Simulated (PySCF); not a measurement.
The cost of calculations on C4H8O2

C4H8O2 (SMILES COC(C)C=O) has 14 atoms, and is taken here as neutral and with spin multiplicity 1. An NMR calculation at the PBE0/pcSseg-1 level (142 basis functions) took 10 s in PySCF, on 1 thread of an Arm Neoverse V2.

Neighbour distances: C–O 1.20 to 1.41 Å, C–C 1.52 to 1.53 Å, C–H 1.09 to 1.11 Å. NMR calculations, run with PySCF 2.14.0 (with in-house routines). Settings: density fitting.

Method  Basis                      Mean C shielding (ppm)  Mean H shielding (ppm)  HOMO–LUMO gap (eV)  Wall time  Hardware
PBE     6-31++G** (156 functions)  106.0                   28.00                   3.52                17 s       1 thread, Intel Xeon 6975P-C (Granite Rapids)
PBE0    pcSseg-1 (142 functions)   94.4                    28.13                   6.29                10 s       1 thread, Arm Neoverse V2

No cost ratio is given, since the runs differ in hardware and settings.

Times are wall-clock times, each measured once on a shared host, where other jobs can slow it. The results hold for the settings shown, and need not be converged.
